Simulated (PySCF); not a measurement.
# Timings for C8H15PS: PBE and PBE0

C8H15PS (SMILES CCC1=C(C)CP(C)(=S)C1) has 25 atoms, and is taken here as neutral and with spin multiplicity 1. An NMR calculation at the PBE0/pcSseg-1 level (259 basis functions) needed 65 s in PySCF, on 1 thread of an Arm Neoverse V2.

Neighbour distances: P–S 1.94 Å, C–P 1.82 to 1.84 Å, C–C 1.35 to 1.53 Å, C–H 1.10 Å. NMR calculations, computed with PySCF 2.14.0 (with in-house routines). Settings: pcSseg-1 (259 functions); density fitting. Each run used 1 thread of an Arm Neoverse V2.
- PBE: 83 s; mean C shielding 122.7 ppm, mean H shielding 29.46 ppm, HOMO–LUMO gap 4.13 eV
- PBE0 (continuum solvent, chloroform): 65 s; mean C shielding 128.2 ppm, mean H shielding 29.48 ppm, HOMO–LUMO gap 6.80 eV

No ratio is drawn from the two times, since the runs differ in settings.

Times are wall-clock times, each measured once on a shared host, where other jobs can slow it. Results belong to these settings; their convergence is not shown here.
